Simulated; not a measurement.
# What PBE and HSE06 cost for C10H15In

C10H15In has 26 atoms, and is taken here with a charge of +1 and with spin multiplicity 2. A run at the HSE06-D4/def2-TZVP level (450 basis functions) finished in 6.0 s, on one NVIDIA H100 GPU and 2 threads of an AMD EPYC 7R13 (Zen 3), building on an earlier run. Every run below took under ten seconds.

Neighbour distances: In–C 2.72 Å, C–C 1.44 to 1.50 Å, C–H 1.11 Å. Single points, run with an electronic-structure code. Settings: def2-TZVP (450 functions); unrestricted; no search from other starts; density fitting; core potential. Each run used one NVIDIA H100 GPU and 2 threads of an AMD EPYC 7R13 (Zen 3).

| Method | Energy (hartree) | Wall time | Notes |
| --- | --- | --- | --- |
| PBE-D4 | −579.65125 | 4.9 s | started from an earlier run |
| HSE06-D4 | −579.67226 | 6.0 s | started from an earlier run |
| PBE0-D4 | −579.69830 | 8.5 s |  |

No ratio to PBE-D4 is drawn for HSE06-D4 or PBE0-D4, because of different settings or a start from an earlier run.

The HSE06-D4 run was launched with `dft run in.yaml --threads 2 --pin off --events-out ev --progress --plain --max-ram 22528MiB --backend cuda --devices 0, --max-vram 18GiB`.

Times are wall-clock times, each measured once on a host shared with other jobs, which makes it rough. Other jobs may have used the GPU too. The times of the program are those of a development build of December 2026. The results hold for the settings shown, and need not be converged.
